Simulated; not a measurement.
# How long does r²SCAN take for TaAsO4?

The system is a crystal of composition TaAsO4. A relaxation of cell and atoms at the r²SCAN+rVV10 level (12 atoms, 6×4×4 k mesh) took 20 s, on one NVIDIA H100 GPU and 2 threads of an AMD EPYC 7R13 (Zen 3).

Starting cell: 12 atoms, space group Pc, edges of 5.065, 5.486 and 5.586 Å, angles of 90°, 100.4° and 90°, 12.72 Å³ per atom. Relaxation of cell and atoms, run with an electronic-structure code. Further output: fields on a grid. Settings: plane waves to 500 eV with PAW; a 6×4×4 k mesh; no spin polarisation. r²SCAN+rVV10 took 20 s on one NVIDIA H100 GPU and 2 threads of an AMD EPYC 7R13 (Zen 3). Result: relaxed volume 12.69 Å³/atom, gap 3.04 eV.

Starting cell: 12 atoms, space group Pc, edges of 5.127, 5.578 and 5.713 Å, angles of 90°, 100.9° and 90°, 13.37 Å³ per atom. Relaxation of cell and atoms, run with an electronic-structure code. Further output: fields on a grid. Settings: plane waves to 420 eV with PAW; a 4×4×4 k mesh; no spin polarisation. PBEsol took 13 s on one NVIDIA H100 GPU and 2 threads of an AMD EPYC 7R13 (Zen 3). Result: relaxed volume 12.72 Å³/atom, gap 2.70 eV.

Times are wall-clock times, each measured once on a host shared with other jobs, which makes it rough. Other jobs may have used the GPU too. The times of the program are those of a development build of December 2026. Gaps are read on the k mesh, which can miss the band edges. The results hold for the settings shown, and need not be converged.
